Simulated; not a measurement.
# How long does CCSD(T) take for C4H9GeNSi?

C4H9GeNSi (SMILES [SiH3]c1c[nH][c]([GeH3])c1) has 16 atoms, and is taken here as neutral and with spin multiplicity 1. A run at the CCSD(T)/def2-SVP level (165 basis functions) took 2.7 min, on 2 threads of an Intel Xeon at 2.5 GHz (Skylake/Cascade Lake).

Neighbour distances include: Ge–C 1.93 Å, Si–C 1.86 Å, C–N 1.36 to 1.38 Å, C–C 1.38 to 1.43 Å. Single points, run with an electronic-structure code. Hardware for each run: 2 threads of an Intel Xeon at 2.5 GHz (Skylake/Cascade Lake).

| Method | Basis | Energy (hartree) | Correlation energy (hartree) | Wall time | Notes |
| --- | --- | --- | --- | --- | --- |
| MP2 | def2-TZVPP (371 functions) | −2576.76023 | −1.23247 | 57 s | 19 frozen orbitals |
| CCSD(T) | def2-SVP (165 functions) | −2576.05385 | −1.12189 | 2.7 min | 19 frozen orbitals |

No ratio is drawn from the two times, since the runs differ in settings.

Another geometry was used too. Neighbour distances include: Ge–C 1.93 Å, Si–C 1.87 Å, C–N 1.35 to 1.37 Å, C–C 1.37 to 1.41 Å. Single point, computed with an electronic-structure code. Settings: def2-SVP (165 functions); no search from other starts. r²SCAN-D4 took 8.1 s on 2 threads of an Intel Xeon at 2.5 GHz (Skylake/Cascade Lake). Result: energy −2578.40744 hartree, HOMO–LUMO gap 5.23 eV.

The CCSD(T)/def2-SVP run was launched with `dft run input.yaml --threads 2 --pin off --max-ram 5220MiB --events-out events.jsonl --progress --plain --runs-dir runs`.

Each time is the wall time of a single run on a shared host, where other jobs can slow it. The times of the program are those of a development build of December 2026. Unless noted, its times include a search for a lower state from other starts. Results belong to these settings; their convergence is not shown here.
